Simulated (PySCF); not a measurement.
PbH2O2: results and run times by method

PbH2O2 has 5 atoms, and is taken here with a charge of +2 and with spin multiplicity 1. A run at the CAM-B3LYP level (64 basis functions) needed 5.1 s in PySCF, on 2 threads of an Arm Neoverse V1, building on an earlier run. Every run below took under ten seconds.

Neighbour distances: Pb–O 2.00 Å, O–H 1.00 Å. Single points with forces, run with PySCF 2.14.0. Settings: Pb def2-SVP with ECP60, O def2-SVP, H def2-SVP (64 functions); density fitting; started from an earlier run. Each run used 2 threads of an Arm Neoverse V1.

Method     Energy (hartree)  HOMO–LUMO gap (eV)  Wall time
CAM-B3LYP  −343.39194        6.83                5.1 s
TPSSh      −343.43573        2.92                3.3 s

No ratio is drawn from the two times, because of a start from an earlier run.

The CAM-B3LYP run was launched with:
    OMP_NUM_THREADS=2 python run.py

Each time is the wall time of a single run on a shared host, where other jobs can slow it. Results belong to these settings; their convergence is not shown here.
